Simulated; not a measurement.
# PbF2 at 3 levels of theory: results, times and hardware

The system is a periodic cell of composition PbF2. A run at the HSE06 level (96 atoms, 1×1×1 shifted k mesh) took 92 s, on one NVIDIA GB300 GPU and 8 threads of an Arm Neoverse V2.

Cell: 96 atoms, space group Fm-3m, edges of 11.797 Å, angles of 90°, 17.10 Å³ per atom. Single points with forces, populations and analysis of states, run with an electronic-structure code. Settings: no spin polarisation. Each one ran with one NVIDIA GB300 GPU and 8 threads of an Arm Neoverse V2.
- PBEsol (plane waves to 420 eV with PAW; 1×1×1 mesh; also stress): 4.1 s; gap 4.30 eV
- r²SCAN (plane waves to 500 eV with PAW; 1×1×1 shifted mesh; symmetry off): 23 s; gap 5.22 eV
- HSE06 (plane waves to 420 eV with PAW; 1×1×1 shifted mesh; symmetry off): 92 s; gap 6.04 eV

No ratio to PBEsol is drawn for r²SCAN or HSE06, since the runs differ in settings.

The HSE06 run was launched with `dft run in.yaml --threads 8 --pin off --max-ram 118750MiB --runs-dir r --events-out ev --progress --plain --backend cuda --devices 0,`.

Each time is the wall time of a single run on a shared host, where other jobs can slow it. Other jobs may have used the GPU too. The times of the program are those of a development build of December 2026. Gaps are read on the k mesh, which can miss the band edges. Results belong to these settings; their convergence is not shown here.
